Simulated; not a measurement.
# How long does r²SCAN take for Si4S?

The system is a crystal of composition Si4S. A run at the r²SCAN level (5 atoms, 10×10×6 k mesh) took 63 s, on 1 thread of an Intel Xeon at 2.7 GHz. Every run below took under five minutes.

Cell: 5 atoms, space group Cm, edges of 3.886, 3.886 and 8.227 Å, angles of 103.5°, 103.5° and 60.3°, 20.78 Å³ per atom. Single points with forces and stress, computed with an electronic-structure code. Settings: a 10×10×6 k mesh; no spin polarisation. Each run used 1 thread of an Intel Xeon at 2.7 GHz.
- PBE (plane waves to 420 eV with PAW; also bands on a path, DOS, Bader charges, populations and fields on a grid): 3.7 min; gap 0.53 eV, pressure 0.0 GPa, largest force 0.009 eV/Å
- r²SCAN (plane waves to 500 eV with PAW): 63 s; gap 0.76 eV, pressure −1.4 GPa, largest force 0.192 eV/Å

No cost ratio is given, since the runs differ in settings.

The r²SCAN run was launched with `dft run input.yaml --threads 1 --pin off --max-ram 2560MiB --backend cpu --events-out ev --progress --plain --runs-dir out`.

Each time is the wall time of a single run on a shared host, where other jobs can slow it. The program was a development build of December 2026, and later builds may differ in speed. Gaps are read on the k mesh, which can miss the band edges. Results belong to these settings; their convergence is not shown here.
